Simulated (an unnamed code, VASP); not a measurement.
# GeSi: results and run times by method

The system is a crystal of composition GeSi. A run at the HSE06 level (6 atoms, 6×6×2 k mesh) needed 37 s in the unnamed code, on one NVIDIA H100 GPU and 2 threads of an AMD EPYC 7R13 (Zen 3).

Cell: 6 atoms, space group P3m1, edges of 3.926, 3.926 and 9.602 Å, angles of 90°, 90° and 120°, 21.36 Å³ per atom. Single points with forces and stress, computed with the unnamed code. Settings: no spin polarisation.

| Method | Basis | k mesh | Gap (eV) | Pressure (GPa) | Largest force (eV/Å) | Wall time | Hardware | Notes |
| --- | --- | --- | --- | --- | --- | --- | --- | --- |
| PBE | PAW, 420 eV | 12×12×4 | 0.48 | 2.3 | 0.076 | 16 s | 2 threads, AMD EPYC 7R13 (Zen 3) | also bands on a path |
| r²SCAN | PAW, 500 eV | 6×6×2 | 0.79 | 0.0 | 0.010 | 6.7 s | 2 threads, Arm Neoverse V2 |  |
| HSE06 | PAW, 420 eV | 6×6×2 | 1.11 | 0.2 | 0.016 | 37 s | 1 × NVIDIA H100 + 2 threads, AMD EPYC 7R13 (Zen 3) | also bands on a path |
| PBE0 | PAW, 420 eV | 6×6×2 | 1.74 | 0.0 | 0.016 | 31 s | 1 × NVIDIA H100 + 2 threads, AMD EPYC 7R13 (Zen 3) | also bands on a path |

No ratio to PBE is drawn for r²SCAN, HSE06 or PBE0, since the runs differ in hardware and settings.

The cell is the same as above. Single points with forces and stress, run with VASP 6.6.1. Settings: no spin polarisation. Each run used 1 MPI rank on an Intel Xeon.

| Method | Basis | k mesh | Gap (eV) | Pressure (GPa) | Largest force (eV/Å) | Notes |
| --- | --- | --- | --- | --- | --- | --- |
| PBE | PAW (Ge_d, Si), 500 eV | 12×12×4 | 0.48 | 2.2 | 0.080 | also fields on a grid |
| r²SCAN | PAW (Ge_d, Si), 550 eV | 6×6×4 | 0.77 | 0.0 | 0.013 |  |
| HSE06 | PAW (Ge_d, Si), 410 eV | 6×6×2 | 1.12 | −0.2 | 0.023 | also fields on a grid |

r²SCAN and HSE06 include a first step with PBE.

Starting cell: 6 atoms, space group P3m1, edges of 3.961, 3.961 and 9.708 Å, angles of 90°, 90° and 120°, 21.98 Å³ per atom. Relaxation of cell and atoms, run with VASP 6.6.1. Settings: plane waves to 550 eV with PAW (Ge_d, Si); a 6×6×4 k mesh; no spin polarisation; r²SCAN with 1 MPI rank on an AMD EPYC (Zen 5). Result: relaxed volume 21.35 Å³/atom, gap 0.76 eV.

r²SCAN includes a first relaxation with PBE.

Each step of the r²SCAN (VASP, relaxation) run was launched with `mpirun -np 1 vasp_std > vasp.out`.

Times are wall-clock times, each measured once on a host shared with other jobs, which makes it rough. Other jobs may have used the GPU too. The unnamed code was a development build of December 2026, and later builds may differ in speed. Gaps are read on the k mesh, which can miss the band edges. Results belong to these settings; their convergence is not shown here.
